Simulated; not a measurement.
# CHCl2F2Si at 2 levels of theory: results, times and hardware

CHCl2F2Si (SMILES FC1[Cl+][Si]1(F)Cl) has 7 atoms, and is taken here with a charge of +1 and with spin multiplicity 1. A run at the r²SCAN-D4/def2-SVP level (101 basis functions) finished in 3.9 s, on 1 thread of an Arm Neoverse V2. Every run below took under ten seconds.

Neighbour distances include: Si–Cl 1.92 to 2.52 Å, C–Cl 1.87 Å, Si–F 1.57 Å, Si–C 1.90 Å. Single points, computed with an electronic-structure code. Hardware for each run: 1 thread of an Arm Neoverse V2.
- r²SCAN-D4 (def2-SVP, 101 functions; no search from other starts): 3.9 s; energy −1447.28968 hartree, HOMO–LUMO gap 5.37 eV
- HF (STO-3G, 43 functions): 0.34 s; energy −1428.62307 hartree

No ratio is drawn from the two times, since the runs differ in settings.

The r²SCAN-D4/def2-SVP run was launched with `dft run input.yaml --threads 1 --pin off --max-ram 2610MiB --events-out events.jsonl --progress --plain --runs-dir runs`.

Each time is the wall time of a single run on a shared host, where other jobs can slow it. The times of the program are those of a development build of December 2026. Unless noted, its times include a search for a lower state from other starts. The results hold for the settings shown, and need not be converged.
